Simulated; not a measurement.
# How long does r²SCAN take for C3H2F?

C3H2F (SMILES FC1=[C-]C1) has 6 atoms, and is taken here with a charge of −1 and with spin multiplicity 1. A run at the r²SCAN-D4/def2-SVPD level (99 basis functions) finished in 2.5 s, on 1 thread of an Intel Xeon at 2.5 GHz (Skylake/Cascade Lake). Every run below took under ten seconds.

Neighbour distances: C–F 1.41 Å, C–C 1.31 to 1.63 Å, C–H 1.10 Å. Single points, run with an electronic-structure code. Each run used 1 thread of an Intel Xeon at 2.5 GHz (Skylake/Cascade Lake).
- r²SCAN-D4 (def2-SVPD, 99 functions; no search from other starts): 2.5 s; energy −214.96818 hartree
- HF (STO-3G, 22 functions): 0.27 s; energy −211.08419 hartree

No ratio is drawn from the two times, since the runs differ in settings.

The r²SCAN-D4/def2-SVPD run was launched with `dft run input.yaml --threads 1 --pin off --max-ram 2610MiB --events-out events.jsonl --progress --plain --runs-dir runs`.

Each time is the wall time of a single run on a shared host, where other jobs can slow it. The program was a development build of December 2026, and later builds may differ in speed. Unless noted, its times include a search for a lower state from other starts. The results hold for the settings shown, and need not be converged.
